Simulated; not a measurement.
# Timings for AlSi2H3Cl: HF and r²SCAN

AlSi2H3Cl (SMILES [Si]=[SiH][AlH2-][Cl]) has 7 atoms, and is taken here with a charge of −1 and with spin multiplicity 1. A run at the r²SCAN-D4/def2-SVPD level (123 basis functions) took 2.2 s, on 2 threads of an Intel Xeon Platinum 8259CL (Cascade Lake). Every run below took under ten seconds.

Neighbour distances include: Al–Cl 2.12 Å, Si–Si 2.19 Å, Al–Si 2.42 Å, Si–H 1.57 Å. Single points, computed with an electronic-structure code. Each one ran with 2 threads of an Intel Xeon Platinum 8259CL (Cascade Lake).
- r²SCAN-D4 (def2-SVPD, 123 functions; no search from other starts): 2.2 s; energy −1282.97020 hartree, HOMO–LUMO gap 1.27 eV
- HF (STO-3G, 39 functions): 0.26 s; energy −1266.38515 hartree

No cost ratio is given, since the runs differ in settings.

The r²SCAN-D4/def2-SVPD run was launched with `dft run input.yaml --threads 2 --pin off --max-ram 4350MiB --events-out events.jsonl --progress --plain --runs-dir runs`.

Times are wall-clock times, each measured once on a shared host, where other jobs can slow it. The program was a development build of December 2026, and later builds may differ in speed. Unless noted, its times include a search for a lower state from other starts. Results belong to these settings; their convergence is not shown here.
